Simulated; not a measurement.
# Timings for Pb2O3: PBE, HSE06 and more

The system is a crystal of composition Pb2O3. A run at the HSE06 level (10 atoms, 4×2×4 k mesh) finished in 74 s, on 4 threads of an Intel Xeon 6975P-C (Granite Rapids).

Cell: 10 atoms, space group Cmcm, edges of 3.341, 8.150 and 5.769 Å, angles of 90°, 106.8° and 90°, 15.04 Å³ per atom. Single points with forces, stress and bands on a path, computed with an electronic-structure code. Settings: no spin polarisation. Each run used 4 threads of an Intel Xeon 6975P-C (Granite Rapids).

| Method | Basis | k mesh | Gap (eV) | Pressure (GPa) | Largest force (eV/Å) | Wall time |
| --- | --- | --- | --- | --- | --- | --- |
| PBE | PAW, 420 eV | 8×4×8 | 1.07 | 6.5 | 0.297 | 11 s |
| r²SCAN | PAW, 500 eV | 8×4×8 | 1.33 | 1.5 | 0.019 | 16 s |
| HSE06 | PAW, 420 eV | 4×2×4 | 1.99 | −0.3 | 0.348 | 74 s |
| PBE0 | PAW, 420 eV | 4×2×4 | 2.67 | −0.4 | 0.359 | 76 s |

No ratio to PBE is drawn for r²SCAN, HSE06 or PBE0, since the runs differ in settings.

Starting cell: 10 atoms, edges of 3.374, 8.211 and 5.829 Å, angles of 90°, 106.7° and 90°, 15.46 Å³ per atom. Relaxation of cell and atoms, run with an electronic-structure code. Settings: plane waves to 500 eV with PAW; an 8×4×4 k mesh; no spin polarisation. r²SCAN+rVV10 took 77 s on 4 threads of an Intel Xeon 6975P-C (Granite Rapids). Result: relaxed volume 15.04 Å³/atom, gap 1.31 eV.

The HSE06 run was launched with `dft run input.yaml --threads 4 --pin off --max-ram 6451MiB --backend cpu --events-out ev --progress --plain --runs-dir out`.

Times are wall-clock times, each measured once on a shared host, where other jobs can slow it. The times of the program are those of a development build of December 2026. Gaps are read on the k mesh, which can miss the band edges. Results belong to these settings; their convergence is not shown here.
